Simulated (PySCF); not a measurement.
# C5HNS: results and run times by method

C5HNS (SMILES C#CC(=C=S)C#N) has 8 atoms, and is taken here as neutral and with spin multiplicity 1. An NMR calculation at the PBE0/pcSseg-1 level (131 basis functions) finished in 33 s in PySCF, on 1 thread of an Intel Xeon at 2.5 GHz. Every run below took under a minute.

Neighbour distances: C–S 1.64 Å, C–N 1.12 Å, C–C 1.31 to 1.49 Å, C–H 1.28 Å. TDDFT calculation with polarisability, computed with PySCF 2.14.0 (with in-house routines). Settings: def2-SVPD (155 functions); density fitting. CAM-B3LYP (5 singlets and 2 triplets) took 42 s on 1 thread of an Intel Xeon at 2.5 GHz. Result: lowest singlet excitation 2.14 eV, HOMO–LUMO gap 5.97 eV.

The geometry is the same as above. NMR calculation with field gradients and a triplet excitation, run with PySCF 2.14.0 (with in-house routines). Settings: pcSseg-1 (131 functions); density fitting. PBE0 took 33 s on 1 thread of an Intel Xeon at 2.5 GHz. Result: mean C shielding 43.0 ppm, mean H shielding 21.17 ppm, HOMO–LUMO gap 3.66 eV.

Each time is the wall time of a single run on a shared host, where other jobs can slow it. The results hold for the settings shown, and need not be converged.
